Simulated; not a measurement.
# Si16C15Cl: results and run times by method

The system is a supercell of composition Si16C15Cl with a charge of −1 per cell. A run at the HSE06 level (32 atoms, 1×1×1 shifted k mesh) took 10 s, on 8 threads of an Intel Xeon Platinum 8488C (Sapphire Rapids), building on an earlier run. Every run below took under a minute.

Cell: 32 atoms, edges of 6.188, 6.188 and 10.129 Å, angles of 90°, 90° and 120°, 10.50 Å³ per atom. Single points with forces, run with an electronic-structure code. Settings: a 1×1×1 shifted k mesh; no spin polarisation. Each run used 8 threads of an Intel Xeon Platinum 8488C (Sapphire Rapids).
- PBE (plane waves to 550 eV with PAW (an earlier set)): 2.0 s; gap 1.47 eV, largest force 0.027 eV/Å
- r²SCAN (plane waves to 500 eV with PAW (an earlier set)): 2.8 s; gap 1.72 eV, largest force 0.253 eV/Å
- HSE06 (plane waves to 420 eV with PAW (an earlier set); started from an earlier run; also populations and analysis of states): 10 s; largest force 0.175 eV/Å

No ratio to PBE is drawn for r²SCAN or HSE06, since the runs differ in settings. At one k point in this cell, the results of HSE06 may be off.

The HSE06 run was launched with `dft run input.yaml --threads 8 --pin off --max-ram 18841MiB --backend cpu --events-out ev --progress --plain --runs-dir out`.

Times are wall-clock times, each measured once on a host shared with other jobs, which makes it rough. The program was a development build of December 2026, and later builds may differ in speed. Gaps lie between the cell's highest filled and lowest empty level on the k mesh. The 1×1×1 mesh is coarse, and a denser one would cost more. The results hold for the settings shown, and need not be converged.
